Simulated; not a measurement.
# What r²SCAN and B3LYP cost for GaNH4

GaNH4 has 6 atoms, and is taken here as neutral and with spin multiplicity 1. A geometry optimisation at the B3LYP-D4/def2-SVP level (66 basis functions) took 29 s, on 1 thread of an Arm Neoverse V1.

Neighbour distances at the start: Ga–H 1.71 Å, N–H 1.02 to 1.04 Å. No bond of normal length joins GaH and NH3, which come within 2.08 Å. Geometry optimisation, run with an electronic-structure code. Settings: def2-SVP (66 functions). B3LYP-D4 took 29 s on 1 thread of an Arm Neoverse V1. Result: energy −1981.76141 hartree, dipole 4.55 D.

Neighbour distances at the start: Ga–H 1.68 Å, N–H 1.02 to 1.04 Å. No bond of normal length joins GaH and NH3, which come within 2.51 Å. Geometry optimisation, run with an electronic-structure code. Settings: def2-SVP (66 functions). r²SCAN-D4 took 19 s on 1 thread of an Arm Neoverse V2. Result: energy −1981.63775 hartree, dipole 0.69 D.

The B3LYP-D4 run was launched with `dft run input.yaml --threads 1 --pin off --max-ram 2048MiB --backend cpu --events-out ev --progress --plain --runs-dir out`.

Times are wall-clock times, each measured once on a shared host, where other jobs can slow it. The times of the program are those of a development build of December 2026. Unless noted, its times include a search for a lower state from other starts. The results hold for the settings shown, and need not be converged.
